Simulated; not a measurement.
# What HF and r²SCAN cost for Ge2SiH4

Ge2SiH4 (SMILES [SiH3][Ge]#[GeH]) has 7 atoms, and is taken here as neutral and with spin multiplicity 1. A run at the r²SCAN-D4/def2-SVP level (102 basis functions) finished in 0.95 s, on 2 threads of an Intel Xeon 6975P-C (Granite Rapids). Every run below took under ten seconds.

Neighbour distances: Ge–Ge 2.25 Å, Ge–Si 2.38 Å, Ge–H 1.78 Å, Si–H 1.47 Å. Single points, run with an electronic-structure code. Each run used 2 threads of an Intel Xeon 6975P-C (Granite Rapids).
- r²SCAN-D4 (def2-SVP, 102 functions; no search from other starts): 0.95 s; energy −4445.20200 hartree, HOMO–LUMO gap 1.93 eV
- HF (STO-3G, 49 functions): 0.24 s; energy −4391.31015 hartree

No ratio is drawn from the two times, since the runs differ in settings.

The r²SCAN-D4/def2-SVP run was launched with `dft run input.yaml --threads 2 --pin off --max-ram 4350MiB --events-out events.jsonl --progress --plain --runs-dir runs`.

Each time is the wall time of a single run on a host shared with other jobs, which makes it rough. The program was a development build of December 2026, and later builds may differ in speed. Unless noted, its times include a search for a lower state from other starts. The results hold for the settings shown, and need not be converged.
